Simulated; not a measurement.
# How long does r²SCAN take for Li2CO3?

The system is a crystal of composition Li2CO3. A relaxation of cell and atoms at the r²SCAN+rVV10 level (6 atoms, 10×10×10 k mesh) finished in 3.4 min, on 2 threads of an Intel Xeon at 2.5 GHz (Skylake/Cascade Lake). Every run below took under five minutes.

Starting cell: 6 atoms, space group Imm2, edges of 4.931 Å, angles of 149.4°, 61.7° and 127.8°, 7.96 Å³ per atom. Relaxation of cell and atoms, run with an electronic-structure code. Settings: plane waves to 500 eV with PAW; a 10×10×10 k mesh; no spin polarisation. r²SCAN+rVV10 took 3.4 min on 2 threads of an Intel Xeon at 2.5 GHz (Skylake/Cascade Lake). Result: relaxed volume 7.88 Å³/atom, gap 4.61 eV.

Starting cell: 6 atoms, space group Imm2, edges of 5.174 Å, angles of 146.1°, 60.4° and 131.6°, 9.54 Å³ per atom. Relaxation of cell and atoms, computed with an electronic-structure code. Settings: plane waves to 420 eV with PAW; an 8×8×8 k mesh; no spin polarisation. PBEsol took 1.8 min on 2 threads of an Intel Xeon at 2.5 GHz (Skylake/Cascade Lake). Result: relaxed volume 7.96 Å³/atom, gap 3.96 eV.

The r²SCAN+rVV10 run was launched with `dft run input.yaml --threads 2 --pin off --max-ram 2211MiB --backend cpu --events-out ev --progress --plain --runs-dir out`.

Times are wall-clock times, each measured once on a host shared with other jobs, which makes it rough. The times of the program are those of a development build of December 2026. Gaps are read on the k mesh, which can miss the band edges. The results hold for the settings shown, and need not be converged.
